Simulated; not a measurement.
# B2P3 at 3 levels of theory: results, times and hardware

B2P3 has 5 atoms, and is taken here with a charge of +1 and with spin multiplicity 3, which need not be its ground state. A run at the PBE0-D4/def2-TZVP level (173 basis functions) finished in 4.4 s, on 4 threads of an Arm Neoverse V1. Every run below took under ten seconds.

Neighbour distances: P–P 2.20 Å, B–P 1.77 to 2.09 Å, B–B 1.70 Å. Single points, run with an electronic-structure code. Settings: def2-TZVP (173 functions); unrestricted; no search from other starts. Hardware for each run: 4 threads of an Arm Neoverse V1.
- PBE-D4 (started from an earlier run): 2.6 s; energy −1072.91361 hartree
- r²SCAN-D4 (started from an earlier run): 6.5 s; energy −1073.33823 hartree
- PBE0-D4: 4.4 s; energy −1072.99280 hartree

No ratio to PBE-D4 is drawn for r²SCAN-D4 or PBE0-D4, because of different settings or a start from an earlier run.

The PBE0-D4 run was launched with `dft run in.yaml --threads 4 --pin off --events-out ev --progress --plain --max-ram 4787MiB`.

Times are wall-clock times, each measured once on a shared host, where other jobs can slow it. The times of the program are those of a development build of December 2026. The results hold for the settings shown, and need not be converged.
